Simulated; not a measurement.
C9H21Ga: results and run times by method

C9H21Ga has 31 atoms, and is taken here as neutral and with spin multiplicity 3, which need not be its ground state. A run at the PBE0-D4/def2-TZVP level (453 basis functions) finished in 1.8 min, on 4 threads of an Arm Neoverse V2.

Neighbour distances: Ga–C 2.00 Å, C–C 1.53 Å, C–H 1.10 to 1.11 Å. Single points, run with an electronic-structure code. Settings: def2-TZVP (453 functions); unrestricted; no search from other starts. Each one ran with 4 threads of an Arm Neoverse V2.

Method     Energy (hartree)  Wall time  Notes
PBE-D4     −2279.65168       26 s       started from an earlier run
r²SCAN-D4  −2280.20065       1.7 min    started from an earlier run
PBE0-D4    −2279.74690       1.8 min

No ratio to PBE-D4 is drawn for r²SCAN-D4 or PBE0-D4, because of different settings or a start from an earlier run.

The PBE0-D4 run was launched with:
    dft run in.yaml --threads 4 --pin off --events-out ev --progress --plain --max-ram 6963MiB

Times are wall-clock times, each measured once on a shared host, where other jobs can slow it. The program was a development build of December 2026, and later builds may differ in speed. The results hold for the settings shown, and need not be converged.
